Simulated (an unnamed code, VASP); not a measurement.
# LiGaSi: results and run times by method

The system is a crystal of composition LiGaSi. A run at the r²SCAN level (3 atoms, 9×9×9 k mesh) needed 4.0 min in VASP, with 1 MPI rank on an Intel Xeon Platinum 8375C (Ice Lake).

Starting cell: 3 atoms, space group F-43m, edges of 4.307 Å, angles of 60°, 18.83 Å³ per atom. Relaxation of cell and atoms, computed with the unnamed code. Settings: plane waves to 420 eV with PAW; a 6×6×6 k mesh; no spin polarisation. PBE result: relaxed volume 16.87 Å³/atom, gap 0.17 eV.

Another cell: 3 atoms, space group F-43m, edges of 4.376 Å, angles of 60°, 19.75 Å³ per atom. Single point, run with VASP 6.6.1. Settings: plane waves to 830 eV with PAW (Ga_d, Li_sv, Si); a 9×9×9 k mesh; no spin polarisation. r²SCAN took 4.0 min with 1 MPI rank on an Intel Xeon Platinum 8375C (Ice Lake). Result: gap 0.14 eV, pressure −8.0 GPa.

The time of r²SCAN includes a first step with PBE, which took 54 s.

Each step of the r²SCAN run was launched with `mpirun -np 1 vasp_std > vasp.out`.

Each time is the wall time of a single run on a shared host, where other jobs can slow it. Gaps are read on the k mesh, which can miss the band edges. Results belong to these settings; their convergence is not shown here.
